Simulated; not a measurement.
# WH2O3ClF at 3 levels of theory: results, times and hardware

WH2O3ClF has 8 atoms, and is taken here as neutral and with spin multiplicity 3, which need not be its ground state. A run at the CCSD(T)/def2-SVP level (116 basis functions) finished in 62 s, on 2 threads of an AMD EPYC 9B45 (Zen 5). Every run below took under five minutes.

Neighbour distances: W–Cl 2.41 Å, W–F 1.86 Å, W–O 1.82 to 1.90 Å, O–H 0.97 Å. Single points, computed with an electronic-structure code. Settings: unrestricted; core potential. Hardware for each run: 2 threads of an AMD EPYC 9B45 (Zen 5).

| Method | Basis | Energy (hartree) | Correlation energy (hartree) | Wall time | Notes |
| --- | --- | --- | --- | --- | --- |
| MP2 | def2-TZVPP (250 functions) | −852.95616 | −1.57577 | 19 s | 9 frozen orbitals |
| CCSD(T) | def2-SVP (116 functions) | −851.99574 | −1.22656 | 62 s | 9 frozen orbitals |

No cost ratio is given, since the runs differ in settings.

Another geometry was used too. Neighbour distances: W–Cl 2.31 Å, W–F 1.88 Å, W–O 1.68 to 1.90 Å, O–H 0.96 to 0.97 Å. Single point, computed with an electronic-structure code. Settings: def2-SVPD (170 functions); unrestricted; core potential. PBE0 took 12 s on 2 threads of an AMD EPYC 9B45 (Zen 5). Result: energy −853.23007 hartree.

The CCSD(T)/def2-SVP run was launched with `dft run input.yaml --threads 2 --pin off --max-ram 5220MiB --events-out events.jsonl --progress --plain --runs-dir runs`.

Each time is the wall time of a single run on a host shared with other jobs, which makes it rough. The program was a development build of December 2026, and later builds may differ in speed. Unless noted, its times include a search for a lower state from other starts. The results hold for the settings shown, and need not be converged.
